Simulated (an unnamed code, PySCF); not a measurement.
# Timings for C5H2FNO: r²SCAN and more

C5H2FNO (SMILES C#Cc1ncoc1F) has 10 atoms, and is taken here as neutral and with spin multiplicity 1.

Neighbour distances include: C–F 1.32 Å, C–O 1.34 to 1.35 Å, C–N 1.29 to 1.38 Å, C–C 1.20 to 1.41 Å. Single points, computed with the unnamed code. Each one ran with 2 threads of an Intel Xeon Platinum 8488C (Sapphire Rapids).
- r²SCAN-D4 (def2-SVP, 122 functions; no search from other starts): 1.5 s; energy −420.91319 hartree
- HF (STO-3G, 42 functions): 0.24 s; energy −413.69326 hartree

No cost ratio is given, since the runs differ in settings.

Another geometry was used too. Neighbour distances include: C–F 1.32 Å, C–O 1.38 Å, C–N 1.26 to 1.34 Å, C–C 1.17 to 1.39 Å. The geometry need not be a minimum. NMR calculation, computed with PySCF 2.14.0 (with in-house routines). Settings: pcSseg-1 (146 functions); density fitting; PBE0. Result: mean C shielding 69.2 ppm, mean H shielding 26.14 ppm, HOMO–LUMO gap 6.20 eV.

The r²SCAN-D4/def2-SVP run was launched with `dft run input.yaml --threads 2 --pin off --max-ram 4350MiB --events-out events.jsonl --progress --plain --runs-dir runs`.

Times are wall-clock times, each measured once on a shared host, where other jobs can slow it. The times of the unnamed code are those of a development build of December 2026. Unless noted, its times include a search for a lower state from other starts. The results hold for the settings shown, and need not be converged.
